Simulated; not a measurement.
# C4H6FGeN: results and run times by method

C4H6FGeN (SMILES Fc1[nH]cc[c]1[GeH3]) has 13 atoms, and is taken here as neutral and with spin multiplicity 1. A run at the CCSD(T)/def2-SVP level (146 basis functions) finished in 56 s, on 2 threads of an Arm Neoverse V2. Every run below took under a minute.

Neighbour distances include: Ge–C 1.93 Å, C–F 1.32 Å, C–N 1.35 to 1.38 Å, C–C 1.37 to 1.44 Å. Single points, run with an electronic-structure code. Each run used 2 threads of an Arm Neoverse V2.
- MP2 (def2-TZVPP, 318 functions; 15 frozen orbitals): 13 s; energy −2385.65201 hartree, correlation energy −1.34351 hartree
- CCSD(T) (def2-SVP, 146 functions; 15 frozen orbitals): 56 s; energy −2384.86569 hartree, correlation energy −1.17529 hartree

No cost ratio is given, since the runs differ in settings.

Another geometry was used too. Neighbour distances include: Ge–C 1.93 Å, C–F 1.34 Å, C–N 1.35 to 1.37 Å, C–C 1.36 to 1.42 Å. Single point, computed with an electronic-structure code. Settings: def2-SVP (146 functions); no search from other starts. r²SCAN-D4 took 3.6 s on 2 threads of an Arm Neoverse V2. Result: energy −2386.94737 hartree, HOMO–LUMO gap 5.54 eV.

The CCSD(T)/def2-SVP run was launched with `dft run input.yaml --threads 2 --pin off --max-ram 5220MiB --events-out events.jsonl --progress --plain --runs-dir runs`.

Times are wall-clock times, each measured once on a shared host, where other jobs can slow it. The times of the program are those of a development build of December 2026. Unless noted, its times include a search for a lower state from other starts. The results hold for the settings shown, and need not be converged.
